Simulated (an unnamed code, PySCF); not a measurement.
# The cost of calculations on C2H9Ge2NO

C2H9Ge2NO (SMILES CC(=O)[N]([GeH3])[GeH3]) has 15 atoms, and is taken here as neutral and with spin multiplicity 1. A run at the CCSD(T)/def2-SVP level (165 basis functions) finished in 85 s in the unnamed code, on 4 threads of an Arm Neoverse V1.

Neighbour distances include: Ge–N 1.88 to 1.91 Å, C–O 1.24 Å, C–N 1.38 Å, C–C 1.52 Å. Single points, computed with the unnamed code. Hardware for each run: 4 threads of an Arm Neoverse V1.
- MP2 (def2-TZVPP, 346 functions; 22 frozen orbitals): 13 s; energy −4362.42789 hartree, correlation energy −1.29775 hartree
- CCSD(T) (def2-SVP, 165 functions; 22 frozen orbitals): 85 s; energy −4361.53166 hartree, correlation energy −1.17163 hartree

No ratio is drawn from the two times, since the runs differ in settings.

Another geometry was used too. Neighbour distances include: Ge–N 1.83 to 1.88 Å, C–O 1.23 Å, C–N 1.34 Å, C–C 1.50 Å. TDDFT calculation with polarisability, run with PySCF 2.14.0 (with in-house routines). Settings: def2-SVPD (231 functions); density fitting; PBE0 (6 singlets and 2 triplets). Result: lowest singlet excitation 5.72 eV, HOMO–LUMO gap 7.53 eV.

Another geometry was used too. Neighbour distances include: Ge–N 1.83 to 1.89 Å, C–O 1.23 Å, C–N 1.34 Å, C–C 1.50 Å. Single point, run with the unnamed code. Settings: def2-SVP (165 functions); no search from other starts. r²SCAN-D4 took 2.9 s on 4 threads of an Arm Neoverse V1. Result: energy −4364.82413 hartree.

The CCSD(T)/def2-SVP run was launched with `dft run input.yaml --threads 4 --pin off --max-ram 7830MiB --events-out events.jsonl --progress --plain --runs-dir runs`.

Times are wall-clock times, each measured once on a host shared with other jobs, which makes it rough. The times of the unnamed code are those of a development build of December 2026. Unless noted, its times include a search for a lower state from other starts. Results belong to these settings; their convergence is not shown here.
